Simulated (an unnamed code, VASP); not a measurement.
The cost of calculations on H

The system is a crystal of composition H.

Starting cell: 4 atoms, space group Cmce, edges of 3.670, 3.670 and 4.142 Å, angles of 90°, 90° and 88.8°, 13.95 Å³ per atom. Relaxations of cell and atoms, run with VASP 6.6.1. Settings: no spin polarisation.

Method  Basis              k mesh  Relaxed volume (Å³/atom)  Gap (eV)  Wall time  Hardware
PBE     PAW (H_h), 910 eV  6×6×6   13.96                     9.19      39 s       1 MPI rank, Intel Xeon Platinum 8375C (Ice Lake)
PBEsol  PAW (H), 600 eV    6×6×4   13.98                     8.98      28 s       1 MPI rank, Intel Xeon Platinum 8488C (Sapphire Rapids)
r²SCAN  PAW (H), 600 eV    6×6×6   13.94                     10.11     1.8 min    1 MPI rank, AMD EPYC 9R45 (Zen 5)

No ratio to PBE is drawn for r²SCAN, since the runs differ in hardware and settings. The time of r²SCAN includes a first step with PBE, which took 7.1 s.

Another cell: 4 atoms, space group Cmce, edges of 3.692, 3.692 and 4.851 Å, angles of 90°, 90° and 87.6°, 16.52 Å³ per atom. Single point with fields on a grid, run with the unnamed code. Settings: plane waves to 980 eV with norm-conserving potentials; a 4×4×4 k mesh; no spin polarisation; RPA@PBE (response to 266 eV, extrapolated). Result: correlation energy −1.132 eV/atom.

Another cell: 4 atoms, space group Cmce, edges of 3.736, 3.736 and 4.425 Å, angles of 90°, 90° and 86.7°, 15.41 Å³ per atom. Single points with forces, stress and fields on a grid, run with VASP 6.6.1. Settings: plane waves to 520 eV with PAW (H); no spin polarisation. Each one ran with 1 MPI rank on a virtual AMD Turin.

Method  k mesh  Gap (eV)  Pressure (GPa)  Largest force (eV/Å)  Wall time
PBE     6×6×6   9.32      −0.2            0.017                 24 s
HSE06   6×6×4   10.87     −0.4            0.206                 15 min

No cost ratio is given, since the runs differ in settings. The time of HSE06 includes a first step with PBE, which took 24 s. A busy host probably lengthened the runs of PBE and HSE06.

Each step of the HSE06 run was launched with:
    mpirun -np 1 vasp_std > vasp.out

Times are wall-clock times, each measured once on a host shared with other jobs, which makes it rough. Gaps are read on the k mesh, which can miss the band edges. Results belong to these settings; their convergence is not shown here.
